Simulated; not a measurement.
# How long does CCSD(T) take for C8H14HfS3?

C8H14HfS3 has 26 atoms, and is taken here as neutral and with spin multiplicity 1. A run at the CCSD(T)/def2-SVP level (268 basis functions) finished in 16 s, on one NVIDIA H100 GPU and 2 threads of an AMD EPYC 7R13 (Zen 3), building on an earlier run. Every run below took under a minute.

Neighbour distances include: Hf–S 2.44 Å, Hf–C 2.52 to 2.53 Å, C–S 1.83 Å, C–C 1.42 Å. Single points, run with an electronic-structure code. Settings: no search from other starts; core potential; started from an earlier run. Each one ran with one NVIDIA H100 GPU and 2 threads of an AMD EPYC 7R13 (Zen 3).

| Method | Basis | Energy (hartree) | Correlation energy (hartree) | HOMO–LUMO gap (eV) | Dipole (D) | Wall time | Notes |
| --- | --- | --- | --- | --- | --- | --- | --- |
| PBE-D4 | def2-SVP (268 functions) | −1554.54283 | – | 3.33 | – | 4.8 s |  |
| r²SCAN-D4 | def2-TZVP (483 functions) | −1555.96191 | – | 3.67 | 4.49 | 6.0 s | density fitting; also forces |
| B3LYP-D4 | def2-TZVP (483 functions) | −1556.30850 | – | 4.77 | – | 3.7 s | density fitting |
| PBE0-D4 | def2-SVP (268 functions) | −1554.65546 | – | 5.17 | – | 8.0 s |  |
| MP2 | def2-TZVP (483 functions) | −1553.60854 | −2.14658 | – | – | 6.5 s | 23 frozen orbitals |
| RPA@PBE | def2-TZVP (483 functions) | −1554.75742 | −3.43713 | – | – | 9.0 s | 23 frozen orbitals |
| CCSD(T) | def2-SVP (268 functions) | −1552.61621 | −1.92003 | – | – | 16 s | 23 frozen orbitals |

No ratio to PBE-D4/def2-SVP is drawn for the higher levels, because of different settings or a start from an earlier run.

The CCSD(T)/def2-SVP run was launched with `dft run in.yaml --threads 2 --pin off --events-out ev --progress --plain --max-ram 31744MiB --backend cuda --devices 0, --max-vram 18GiB`.

Each time is the wall time of a single run on a shared host, where other jobs can slow it. Other jobs may have used the GPU too. The program was a development build of December 2026, and later builds may differ in speed. Results belong to these settings; their convergence is not shown here.
